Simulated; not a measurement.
How long does r²SCAN take for BaNiGe?

The system is a crystal of composition BaNiGe. A relaxation at fixed volume at the r²SCAN level (12 atoms, 6×8×4 k mesh) took 6.9 min, on 8 threads of an Intel Xeon Platinum 8488C (Sapphire Rapids). Every run below took under ten minutes.

Starting cell: 12 atoms, space group Pnma, edges of 6.018, 4.231 and 12.064 Å, angles of 90°, 25.60 Å³ per atom. Relaxation at fixed volume, computed with an electronic-structure code. Further output: populations. Settings: plane waves to 500 eV with PAW; a 6×8×4 k mesh; spin-polarised. r²SCAN took 6.9 min on 8 threads of an Intel Xeon Platinum 8488C (Sapphire Rapids). Result: no gap.

Starting cell: 12 atoms, space group Pnma, edges of 5.969, 4.195 and 11.993 Å, angles of 90°, 25.03 Å³ per atom. Relaxation of cell and atoms, computed with an electronic-structure code. Further output: populations. Settings: plane waves to 420 eV with PAW; a 6×8×4 k mesh; spin-polarised. PBE took 67 s on 8 threads of an AMD EPYC 9R45 (Zen 5). Result: relaxed volume 25.55 Å³/atom, no gap.

The r²SCAN run was launched with:
    dft run input.yaml --threads 8 --pin off --max-ram 22528MiB --backend cpu --events-out ev --progress --plain --runs-dir out

Each time is the wall time of a single run on a host shared with other jobs, which makes it rough. The times of the program are those of a development build of December 2026. With spin, its times can include a search for a lower state. Some runs may not have reached the lowest state. Results belong to these settings; their convergence is not shown here.
